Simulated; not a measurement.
# Timings for SiSbNH6: HF and r²SCAN

SiSbNH6 has 9 atoms, and is taken here as neutral and with spin multiplicity 1. A run at the r²SCAN-D4/def2-SVP level (88 basis functions) took 1.3 s, on 2 threads of an Arm Neoverse V2. Every run below took under ten seconds.

Neighbour distances include: Sb–N 2.62 Å, Si–N 1.75 Å, Sb–H 1.78 Å, Si–H 1.46 to 1.47 Å. Single points, computed with an electronic-structure code. Each one ran with 2 threads of an Arm Neoverse V2.

| Method | Basis | Energy (hartree) | Wall time | Notes |
| --- | --- | --- | --- | --- |
| r²SCAN-D4 | def2-SVP (88 functions) | −587.95483 | 1.3 s | no search from other starts; core potential |
| HF | STO-3G (47 functions) | −6594.13471 | 0.26 s |  |

No cost ratio is given, since the runs differ in settings.

The r²SCAN-D4/def2-SVP run was launched with `dft run input.yaml --threads 2 --pin off --max-ram 4350MiB --events-out events.jsonl --progress --plain --runs-dir runs`.

Each time is the wall time of a single run on a host shared with other jobs, which makes it rough. The program was a development build of December 2026, and later builds may differ in speed. Unless noted, its times include a search for a lower state from other starts. The results hold for the settings shown, and need not be converged.
